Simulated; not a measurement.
# How long does r²SCAN take for FeGa95N96?

The system is a supercell of composition FeGa95N96 with a charge of −1 per cell. A run at the r²SCAN level (192 atoms, 1×1×1 shifted k mesh) needed 36 s, on one NVIDIA GB300 GPU and 32 threads of an Arm Neoverse V2. Every run below took under a minute.

Starting cell: 192 atoms, edges of 12.874, 12.874 and 15.731 Å, angles of 90°, 90° and 120°, 11.76 Å³ per atom. Relaxation of the atoms, computed with an electronic-structure code. Settings: plane waves to 420 eV with PAW (an earlier set); a 1×1×1 k mesh; no spin polarisation. PBE took 26 s on one NVIDIA H100 GPU and 4 threads of an AMD EPYC 7R13 (Zen 3). Result: gap 0.07 eV.

Another structure of this composition: 192 atoms, edges of 12.731, 16.538 and 10.371 Å, angles of 90°, 11.37 Å³ per atom. Single point with forces, populations and analysis of states, computed with an electronic-structure code. Settings: plane waves to 500 eV with PAW; a 1×1×1 shifted k mesh; spin-polarised; symmetry off. r²SCAN took 36 s on one NVIDIA GB300 GPU and 32 threads of an Arm Neoverse V2. Result: gap 0.17 eV, largest force 0.554 eV/Å, net moment 4.00 μB.

The forces show that the atoms are well away from equilibrium.

The r²SCAN run was launched with `dft run in.yaml --threads 32 --pin off --max-ram 171000MiB --runs-dir r --events-out ev --progress --plain --backend cuda --devices 0,`.

Times are wall-clock times, each measured once on a host shared with other jobs, which makes it rough. Other jobs may have used the GPU too. The program was a development build of December 2026, and later builds may differ in speed. With spin, its times can include a search for a lower state. Gaps lie between the cell's highest filled and lowest empty level on the k mesh. Results belong to these settings; their convergence is not shown here.
